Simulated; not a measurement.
# How long does RPA@PBE take for In7Sb8?

In7Sb8 has 15 atoms, and is taken here as neutral and with spin multiplicity 2. A run at the RPA@PBE/def2-SVP level (390 basis functions) needed 14 s, on one NVIDIA H100 GPU and 2 threads of an AMD EPYC 7R13 (Zen 3), building on an earlier run. Every run below took under a minute.

Neighbour distances: Sb–Sb 2.83 to 2.88 Å, In–Sb 2.68 to 3.45 Å, In–In 2.88 to 3.44 Å. Single points, computed with an electronic-structure code. Settings: unrestricted; no search from other starts; core potential; started from an earlier run. Each run used one NVIDIA H100 GPU and 2 threads of an AMD EPYC 7R13 (Zen 3).

| Method | Basis | Energy (hartree) | Correlation energy (hartree) | Wall time | Notes |
| --- | --- | --- | --- | --- | --- |
| PBE-D4 | def2-SVP (390 functions) | −3253.54970 | – | 6.5 s |  |
| r²SCAN-D4 | def2-TZVP (750 functions) | −3254.84347 | – | 13 s | density fitting |
| PBE0-D4 | def2-SVP (390 functions) | −3253.58947 | – | 11 s |  |
| MP2 | def2-SVP (390 functions) | −3240.45845 | −1.51823 | 14 s | 60 frozen orbitals |
| RPA@PBE | def2-SVP (390 functions) | −3241.11090 | −2.40738 | 14 s | 60 frozen orbitals |

No ratio to PBE-D4/def2-SVP is drawn for the higher levels, because of different settings or a start from an earlier run.

The RPA@PBE/def2-SVP run was launched with `dft run in.yaml --threads 2 --pin off --events-out ev --progress --plain --max-ram 20480MiB --backend cuda --devices 0, --max-vram 18GiB`.

Times are wall-clock times, each measured once on a host shared with other jobs, which makes it rough. Other jobs may have used the GPU too. The program was a development build of December 2026, and later builds may differ in speed. The results hold for the settings shown, and need not be converged.
